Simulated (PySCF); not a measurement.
# The cost of calculations on Yb2Cl3

Yb2Cl3 has 5 atoms, and is taken here with a charge of +1 and with spin multiplicity 1. A run at the B3LYP level (116 basis functions) needed 8.5 s in PySCF, on 2 threads of an Arm Neoverse V1, building on an earlier run. Every run below took under ten seconds.

Neighbour distances: Yb–Cl 2.51 to 2.77 Å. Single points with forces, computed with PySCF 2.14.0. Settings: Yb lcecp-0-SVP with ECP60, Cl def2-SVP (116 functions); density fitting; 14 f electrons in the core, outside the multiplicity; started from an earlier run. Each one ran with 2 threads of an Arm Neoverse V1.

| Method | Energy (hartree) | HOMO–LUMO gap (eV) | Wall time |
| --- | --- | --- | --- |
| PBE | −1445.65343 | 3.09 | 8.0 s |
| revPBE | −1446.03256 | 3.11 | 7.9 s |
| HF | −1443.39283 | 10.19 | 6.1 s |
| B3LYP | −1446.28481 | 4.42 | 8.5 s |

No ratio to PBE is drawn for B3LYP, because of a start from an earlier run.

The B3LYP run was launched with `OMP_NUM_THREADS=2 python run.py`.

Times are wall-clock times, each measured once on a shared host, where other jobs can slow it. The results hold for the settings shown, and need not be converged.
